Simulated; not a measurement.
How long does CCSD(T) take for C2H4FNS2?

C2H4FNS2 (SMILES NC(F)=CSS) has 10 atoms, and is taken here as neutral and with spin multiplicity 1. A run at the CCSD(T)/def2-TZVPP level (264 basis functions) finished in 9.0 min, on 4 threads of an AMD EPYC 7571. Every run below took under ten minutes.

Neighbour distances include: S–S 2.07 Å, C–S 1.73 Å, C–F 1.33 Å, C–N 1.35 Å. Single points, run with an electronic-structure code. Each one ran with 4 threads of an AMD EPYC 7571.

Method      Basis                       Energy (hartree)  Correlation energy (hartree)  HOMO–LUMO gap (eV)  Dipole (D)  Wall time  Notes
LDA         def2-TZVPP (264 functions)  −1025.19326       –                             3.67                –           3.3 s
revPBE-D4   def2-TZVPP (264 functions)  −1029.52859       –                             3.75                –           4.7 s
B97M-V      def2-TZVPP (264 functions)  −1029.46669       –                             4.26                –           19 s
r²SCAN-D4   def2-TZVPP (264 functions)  −1029.54676       –                             4.12                3.25        12 s       also forces
HSE06-D4    def2-TZVPP (264 functions)  −1029.16923       –                             4.99                –           9.5 s
PBE0-D4     def2-TZVPP (264 functions)  −1029.19517       –                             5.76                –           9.0 s
r²SCANh-D4  def2-TZVPP (264 functions)  −1029.52931       –                             4.87                –           14 s
PBE-QIDH    def2-TZVPP (264 functions)  −1028.97709       –                             –                   –           16 s       14 frozen orbitals
MP2         def2-QZVPP (488 functions)  −1028.36595       −1.21581                      –                   –           64 s       14 frozen orbitals
RPA@PBE     def2-TZVPP (264 functions)  −1028.83121       −1.79015                      –                   –           15 s       14 frozen orbitals
CCSD(T)     def2-TZVPP (264 functions)  −1028.33495       −1.21777                      –                   –           9.0 min    14 frozen orbitals

At the same numerical settings on the same kind of machine, PBE-QIDH/def2-TZVPP took about 4.8 times as long as LDA/def2-TZVPP, RPA@PBE/def2-TZVPP about 4.4 times and CCSD(T)/def2-TZVPP about 160 times. No ratio to LDA/def2-TZVPP is drawn for r²SCAN-D4/def2-TZVPP or MP2/def2-QZVPP, since the runs differ in settings.

The CCSD(T)/def2-TZVPP run was launched with:
    dft run in.yaml --threads 4 --pin off --events-out ev --progress --plain --max-ram 10444MiB

Each time is the wall time of a single run on a host shared with other jobs, which makes it rough. The program was a development build of December 2026, and later builds may differ in speed. Unless noted, its times include a search for a lower state from other starts. The results hold for the settings shown, and need not be converged.
